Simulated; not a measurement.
Timings for BGe2H4Cl: HF and r²SCAN

BGe2H4Cl has 8 atoms, and is taken here as neutral and with spin multiplicity 1. A run at the r²SCAN-D4/def2-SVP level (116 basis functions) needed 2.1 s, on 2 threads of an Arm Neoverse V2. Every run below took under ten seconds.

Neighbour distances include: Ge–Cl 2.37 Å, B–Ge 1.93 to 2.14 Å, B–Cl 1.83 Å, Ge–H 1.52 to 1.62 Å. Single points, run with an electronic-structure code. Hardware for each run: 2 threads of an Arm Neoverse V2.

Method     Basis                     Energy (hartree)  Wall time  Notes
r²SCAN-D4  def2-SVP (116 functions)  −4640.69837       2.1 s      no search from other starts
HF         STO-3G (54 functions)     −4584.73271       0.30 s

No cost ratio is given, since the runs differ in settings.

The r²SCAN-D4/def2-SVP run was launched with:
    dft run input.yaml --threads 2 --pin off --max-ram 4350MiB --events-out events.jsonl --progress --plain --runs-dir runs

Each time is the wall time of a single run on a host shared with other jobs, which makes it rough. The times of the program are those of a development build of December 2026. Unless noted, its times include a search for a lower state from other starts. Results belong to these settings; their convergence is not shown here.
